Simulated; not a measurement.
# The cost of calculations on AlGe2HCl

AlGe2HCl has 5 atoms, and is taken here with a charge of +1 and with spin multiplicity 1. A run at the r²SCAN-D4/def2-SVP level (105 basis functions) finished in 8.5 s, on 1 thread of an Intel Xeon at 2.5 GHz (Skylake/Cascade Lake). Every run below took under ten seconds.

Neighbour distances include: Ge–Ge 2.52 Å, Ge–Cl 2.63 Å, Al–Ge 2.55 Å, Al–Cl 2.14 Å. Single points, computed with an electronic-structure code. Each run used 1 thread of an Intel Xeon at 2.5 GHz (Skylake/Cascade Lake).

| Method | Basis | Energy (hartree) | HOMO–LUMO gap (eV) | Wall time | Notes |
| --- | --- | --- | --- | --- | --- |
| r²SCAN-D4 | def2-SVP (105 functions) | −4856.18104 | 1.03 | 8.5 s | no search from other starts |
| HF | STO-3G (55 functions) | −4797.51374 | – | 2.8 s |  |

No ratio is drawn from the two times, since the runs differ in settings. A busy host probably lengthened the run of HF/STO-3G.

The r²SCAN-D4/def2-SVP run was launched with `dft run input.yaml --threads 1 --pin off --max-ram 2610MiB --events-out events.jsonl --progress --plain --runs-dir runs`.

Times are wall-clock times, each measured once on a host shared with other jobs, which makes it rough. The times of the program are those of a development build of December 2026. Unless noted, its times include a search for a lower state from other starts. The results hold for the settings shown, and need not be converged.
